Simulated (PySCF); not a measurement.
The cost of calculations on MoH2SF6

MoH2SF6 has 10 atoms, and is taken here as neutral and with spin multiplicity 1. A run at the CCSD(T)/def2-SVP level (143 basis functions) took 7.7 min in PySCF, on 2 threads of an Intel Xeon 6975P-C (Granite Rapids). Every run below took under ten minutes.

Neighbour distances: Mo–S 2.60 Å, Mo–F 1.82 to 2.12 Å, S–H 1.34 to 1.56 Å. The geometry comes from a search for a transition state. Single points, computed with PySCF 2.14.0. Settings: density fitting; core potential. Each one ran with 2 threads of an Intel Xeon 6975P-C (Granite Rapids).

Method     Basis                       Energy (hartree)  Correlation energy (hartree)  HOMO–LUMO gap (eV)  Dipole (D)  Wall time  Notes
PBE-D4     def2-TZVPP (312 functions)  −1066.48622       –                             2.47                2.16        34 s
SVWN5      def2-TZVPP (312 functions)  −1061.94944       –                             2.42                2.30        30 s
r²SCAN-D4  def2-TZVPP (312 functions)  −1066.94899       –                             2.70                2.28        58 s
B3LYP-D4   def2-TZVPP (312 functions)  −1067.19079       –                             3.99                2.53        24 s
PBE0-D4    def2-TZVPP (312 functions)  −1066.41555       –                             4.45                2.49        23 s
ωB97M-V    def2-TZVPP (312 functions)  −1066.85946       –                             8.73                2.46        2.1 min
PBE-QIDH   def2-TZVPP (312 functions)  −1066.17353       –                             –                   –           26 s       11 frozen orbitals
MP2        def2-TZVPP (312 functions)  −1065.52127       −2.34159                      –                   –           9.6 s      11 frozen orbitals
CCSD(T)    def2-SVP (143 functions)    −1064.00688       −1.77803                      –                   –           7.7 min    11 frozen orbitals

With matching settings and hardware, ωB97M-V/def2-TZVPP took about 3.7 times as long as PBE-D4/def2-TZVPP, PBE-QIDH/def2-TZVPP about 0.78 times and MP2/def2-TZVPP about 0.29 times. A ratio under one can come from fewer iterations or a quieter host. No ratio to PBE-D4/def2-TZVPP is drawn for CCSD(T)/def2-SVP, since the runs differ in settings.

The CCSD(T)/def2-SVP run was launched with:
    python input.py

Each time is the wall time of a single run on a shared host, where other jobs can slow it. Results belong to these settings; their convergence is not shown here.
